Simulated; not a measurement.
# LiAu3N3 at 2 levels of theory: results, times and hardware

The system is a crystal of composition LiAu3N3. A run at the r²SCAN level (7 atoms, 8×8×4 k mesh) needed 40 s, on 1 thread of an AMD EPYC 7R43 (Zen 3).

Cell: 7 atoms, space group P4mm, edges of 4.249, 4.249 and 9.355 Å, angles of 90°, 24.13 Å³ per atom. Single points with forces and stress, run with an electronic-structure code. Settings: no spin polarisation. Each run used 1 thread of an AMD EPYC 7R43 (Zen 3).

| Method | Basis | k mesh | Gap (eV) | Pressure (GPa) | Largest force (eV/Å) | Wall time |
| --- | --- | --- | --- | --- | --- | --- |
| PBE | PAW, 420 eV | 6×6×4 | none | 0.0 | 0.033 | 16 s |
| r²SCAN | PAW, 500 eV | 8×8×4 | none | −1.7 | 1.300 | 40 s |

No cost ratio is given, since the runs differ in settings.

The r²SCAN run was launched with `dft run input.yaml --threads 1 --pin off --max-ram 2560MiB --backend cpu --events-out ev --progress --plain --runs-dir out`.

Times are wall-clock times, each measured once on a host shared with other jobs, which makes it rough. The program was a development build of December 2026, and later builds may differ in speed. The results hold for the settings shown, and need not be converged.
